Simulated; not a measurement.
# SiH4TeO2: results and run times by method

SiH4TeO2 (SMILES O[SiH](O)[TeH]) has 8 atoms, and is taken here as neutral and with spin multiplicity 1. A run at the CCSD(T)/def2-TZVPP level (210 basis functions) took 90 s, on 4 threads of an AMD EPYC 7B13 (Zen 3). Every run below took under five minutes.

Neighbour distances include: Si–Te 2.50 Å, Si–O 1.63 to 1.64 Å, Te–H 1.66 Å, Si–H 1.48 Å. Single points, run with an electronic-structure code. Settings: core potential. Hardware for each run: 4 threads of an AMD EPYC 7B13 (Zen 3).

| Method | Basis | Energy (hartree) | Correlation energy (hartree) | HOMO–LUMO gap (eV) | Dipole (D) | Wall time | Notes |
| --- | --- | --- | --- | --- | --- | --- | --- |
| BLYP-D4 | def2-TZVPP (210 functions) | −710.50334 | – | 4.05 | – | 1.4 s |  |
| revPBE-D4 | def2-TZVPP (210 functions) | −710.51960 | – | 4.16 | – | 1.5 s |  |
| B97M-V | def2-TZVPP (210 functions) | −710.44037 | – | 4.51 | – | 4.8 s |  |
| r²SCAN-D4 | def2-TZVPP (210 functions) | −710.58156 | – | 4.63 | 0.91 | 3.0 s | also forces |
| HSE06-D4 | def2-TZVPP (210 functions) | −710.29066 | – | 5.23 | – | 2.5 s |  |
| PBE0-D4 | def2-TZVPP (210 functions) | −710.30600 | – | 5.99 | – | 2.2 s |  |
| r²SCAN0-D4 | def2-TZVPP (210 functions) | −710.52774 | – | 6.30 | – | 3.3 s |  |
| PBE-QIDH | def2-TZVPP (210 functions) | −710.03637 | – | – | – | 4.3 s | 11 frozen orbitals |
| MP2 | def2-QZVPP (386 functions) | −709.49594 | −1.27896 | – | – | 12 s | 11 frozen orbitals |
| RPA@PBE | def2-TZVPP (210 functions) | −709.68938 | −1.54576 | – | – | 4.4 s | 11 frozen orbitals |
| CCSD(T) | def2-TZVPP (210 functions) | −709.29391 | −1.09571 | – | – | 90 s | 11 frozen orbitals |

On like hardware and at like settings, PBE-QIDH/def2-TZVPP took about 3.1 times as long as BLYP-D4/def2-TZVPP, RPA@PBE/def2-TZVPP about 3.1 times and CCSD(T)/def2-TZVPP about 64 times. No ratio to BLYP-D4/def2-TZVPP is drawn for r²SCAN-D4/def2-TZVPP or MP2/def2-QZVPP, since the runs differ in settings.

The CCSD(T)/def2-TZVPP run was launched with `dft run in.yaml --threads 4 --pin off --events-out ev --progress --plain --max-ram 10444MiB`.

Each time is the wall time of a single run on a shared host, where other jobs can slow it. The times of the program are those of a development build of December 2026. Unless noted, its times include a search for a lower state from other starts. The results hold for the settings shown, and need not be converged.
